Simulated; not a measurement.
# What PBE and CCSD(T) cost for AlHIBr

AlHIBr has 4 atoms, and is taken here as neutral and with spin multiplicity 1. A run at the CCSD(T)/def2-TZVPP level (154 basis functions) finished in 19 s, on 2 threads of an Arm Neoverse V2.

Neighbour distances: Al–Br 2.35 Å, I–H 1.62 Å. No bond of normal length joins AlBr and HI, which come within 3.43 Å. Single points, computed with an electronic-structure code. Settings: def2-TZVPP (154 functions); core potential. Each one ran with 2 threads of an Arm Neoverse V2.

| Method | Energy (hartree) | Correlation energy (hartree) | HOMO–LUMO gap (eV) | Wall time | Notes |
| --- | --- | --- | --- | --- | --- |
| PBE-D4 | −3114.42157 | – | – | 1.6 s |  |
| r²SCAN-D4 | −3115.02115 | – | – | 3.6 s |  |
| B3LYP-D4 | −3115.10959 | – | – | 2.5 s |  |
| PBE0-D4 | −3114.55659 | – | 4.96 | 2.6 s |  |
| ωB97M-V | −3114.77794 | – | – | 9.5 s |  |
| CCSD(T) | −3112.49534 | −0.85494 | – | 19 s | 18 frozen orbitals |

On like hardware and at like settings, r²SCAN-D4 took about 2.2 times as long as PBE-D4, ωB97M-V about 5.9 times and CCSD(T) about 12 times.

The CCSD(T) run was launched with `dft run in.yaml --threads 2 --pin off --events-out ev --progress --plain --max-ram 4352MiB`.

Each time is the wall time of a single run on a host shared with other jobs, which makes it rough. The times of the program are those of a development build of December 2026. Unless noted, its times include a search for a lower state from other starts. The results hold for the settings shown, and need not be converged.
